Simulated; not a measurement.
CdSe2 at 3 levels of theory: results, times and hardware

CdSe2 has 3 atoms, and is taken here as neutral and with spin multiplicity 3, which need not be its ground state. A run at the PBE0-D4/def2-TZVPD level (154 basis functions) finished in 13 s, on 4 threads of an Arm Neoverse V1. Every run below took under a minute.

Neighbour distances: Cd–Se 2.41 Å. Single points, run with an electronic-structure code. Settings: def2-TZVPD (154 functions); unrestricted; no search from other starts; core potential. Each run used 4 threads of an Arm Neoverse V1.

Method     Energy (hartree)  Wall time  Notes
PBE-D4     −4970.17977       5.0 s      started from an earlier run
r²SCAN-D4  −4970.92467       11 s       started from an earlier run
PBE0-D4    −4970.31632       13 s

No ratio to PBE-D4 is drawn for r²SCAN-D4 or PBE0-D4, because of different settings or a start from an earlier run.

The PBE0-D4 run was launched with:
    dft run in.yaml --threads 4 --pin off --events-out ev --progress --plain --max-ram 3916MiB

Times are wall-clock times, each measured once on a host shared with other jobs, which makes it rough. The times of the program are those of a development build of December 2026. The results hold for the settings shown, and need not be converged.
